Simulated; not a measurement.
# C3H4FNa: results and run times by method

C3H4FNa has 9 atoms, and is taken here as neutral and with spin multiplicity 1. A run at the r²SCAN-D4/def2-SVP level (91 basis functions) took 2.2 s, on 1 thread of an Intel Xeon Platinum 8259CL (Cascade Lake). Every run below took under ten seconds.

Neighbour distances include: Na–F 1.73 Å, Na–C 2.53 to 2.71 Å, C–C 1.30 to 1.50 Å, Na–H 2.35 Å. Single points, computed with an electronic-structure code. Each one ran with 1 thread of an Intel Xeon Platinum 8259CL (Cascade Lake).

| Method | Basis | Energy (hartree) | Wall time | Notes |
| --- | --- | --- | --- | --- |
| r²SCAN-D4 | def2-SVP (91 functions) | −378.41140 | 2.2 s | no search from other starts |
| HF | STO-3G (33 functions) | −372.23748 | 0.24 s |  |

No cost ratio is given, since the runs differ in settings.

The r²SCAN-D4/def2-SVP run was launched with `dft run input.yaml --threads 1 --pin off --max-ram 2610MiB --events-out events.jsonl --progress --plain --runs-dir runs`.

Times are wall-clock times, each measured once on a host shared with other jobs, which makes it rough. The times of the program are those of a development build of December 2026. Unless noted, its times include a search for a lower state from other starts. The results hold for the settings shown, and need not be converged.
